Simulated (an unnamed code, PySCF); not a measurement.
C3H5GeNO at 7 levels of theory: results, times and hardware

C3H5GeNO (SMILES [GeH3][c]1ccno1) has 11 atoms, and is taken here as neutral and with spin multiplicity 1. A run at the CCSD(T)/def2-SVP level (127 basis functions) finished in the unnamed code, on 2 threads of an Arm Neoverse V1.

Neighbour distances include: Ge–C 1.94 Å, N–O 1.36 Å, C–O 1.34 Å, C–N 1.31 Å. NMR calculations, run with PySCF 2.14.0 (with in-house routines). Settings: pcSseg-1 (151 functions); density fitting.

Method  Mean C shielding (ppm)  Mean H shielding (ppm)  HOMO–LUMO gap (eV)  Wall time  Hardware
B97-D   38.8                    25.78                   4.99                21 s       1 thread, Arm Neoverse V1
PBE     36.5                    25.53                   5.00                21 s       1 thread, Arm Neoverse V1
B3LYP   30.6                    25.75                   6.56                14 s       1 thread, Arm Neoverse V1
PBE0    36.7                    25.56                   7.01                14 s       1 thread, Arm Neoverse V2

With matching settings and hardware, B3LYP took about 0.68 times as long as PBE. A ratio under one can come from fewer iterations or a quieter host. No ratio to PBE is drawn for PBE0, since the runs differ in hardware.

Another geometry was used too. Neighbour distances include: Ge–C 1.94 Å, N–O 1.38 Å, C–O 1.35 Å, C–N 1.31 Å. Single points, run with the unnamed code. Each run used 2 threads of an Arm Neoverse V1.

Method   Basis                       Energy (hartree)  Correlation energy (hartree)  Notes
MP2      def2-TZVPP (273 functions)  −2322.37666       −1.17000                      14 frozen orbitals
CCSD(T)  def2-SVP (127 functions)    −2321.69493       −1.03890                      14 frozen orbitals

Another geometry was used too. Neighbour distances include: Ge–C 1.93 Å, N–O 1.35 Å, C–O 1.34 Å, C–N 1.30 Å. Single point, run with the unnamed code. Settings: def2-SVP (127 functions); no search from other starts. r²SCAN-D4 result: energy −2323.64968 hartree.

The CCSD(T)/def2-SVP run was launched with:
    dft run input.yaml --threads 2 --pin off --max-ram 4350MiB --events-out events.jsonl --progress --plain --runs-dir runs

Times are wall-clock times, each measured once on a host shared with other jobs, which makes it rough. The unnamed code was a development build of December 2026. The results hold for the settings shown, and need not be converged.
